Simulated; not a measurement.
Zn64GeS63 at 3 levels of theory: results, times and hardware

The system is a supercell of composition Zn64GeS63 with a charge of −2 per cell. A run at the HSE06 level (128 atoms, 1×1×1 shifted k mesh) needed 95 s, on one NVIDIA H100 GPU and 4 threads of an AMD EPYC 7R13 (Zen 3), building on an earlier run.

Cell: 128 atoms, edges of 15.397 Å, angles of 60°, 20.16 Å³ per atom. Single points with forces, run with an electronic-structure code. Settings: a 1×1×1 shifted k mesh; no spin polarisation. Each one ran with one NVIDIA H100 GPU and 4 threads of an AMD EPYC 7R13 (Zen 3).

Method  Basis                         Gap (eV)  Largest force (eV/Å)  Wall time  Notes
PBE     PAW (an earlier set), 420 eV  0.85      0.027                 4.8 s      started from an earlier run
r²SCAN  PAW (an earlier set), 500 eV  1.20      0.148                 7.3 s
HSE06   PAW (an earlier set), 420 eV  1.66      0.080                 95 s       started from an earlier run; also populations and analysis of states

No ratio to PBE is drawn for r²SCAN or HSE06, since the runs differ in settings. From PBE to HSE06 the gap goes from 0.85 to 1.66 eV.

Each time is the wall time of a single run on a shared host, where other jobs can slow it. Other jobs may have used the GPU too. The program was a development build of December 2026, and later builds may differ in speed. Gaps lie between the cell's highest filled and lowest empty level on the k mesh. Results belong to these settings; their convergence is not shown here.
